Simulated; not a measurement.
# How long does PBE0 take for W4Si2?

W4Si2 has 6 atoms, and is taken here with a charge of −1 and with spin multiplicity 2. A run at the PBE0-D4/def2-TZVPD level (258 basis functions) took 2.3 min, on 4 threads of an Arm Neoverse V1. Every run below took under five minutes.

Neighbour distances: W–W 2.34 to 3.03 Å, W–Si 2.42 to 2.59 Å. Single points, run with an electronic-structure code. Settings: def2-TZVPD (258 functions); unrestricted; no search from other starts; core potential. Each run used 4 threads of an Arm Neoverse V1.

| Method | Energy (hartree) | Wall time | Notes |
| --- | --- | --- | --- |
| PBE-D4 | −847.33485 | 31 s | started from an earlier run |
| r²SCAN-D4 | −847.48537 | 1.9 min | started from an earlier run |
| PBE0-D4 | −847.10011 | 2.3 min |  |

No ratio to PBE-D4 is drawn for r²SCAN-D4 or PBE0-D4, because of different settings or a start from an earlier run. The highest filled level lies above zero in at least one run, where the extra charge is then held only by the finite basis. ⟨S²⟩ of the unrestricted determinant reaches 1.73, against 0.75 for a pure spin state.

The PBE0-D4 run was launched with `dft run in.yaml --threads 4 --pin off --events-out ev --progress --plain --max-ram 4787MiB`.

Times are wall-clock times, each measured once on a host shared with other jobs, which makes it rough. The program was a development build of December 2026, and later builds may differ in speed. Results belong to these settings; their convergence is not shown here.
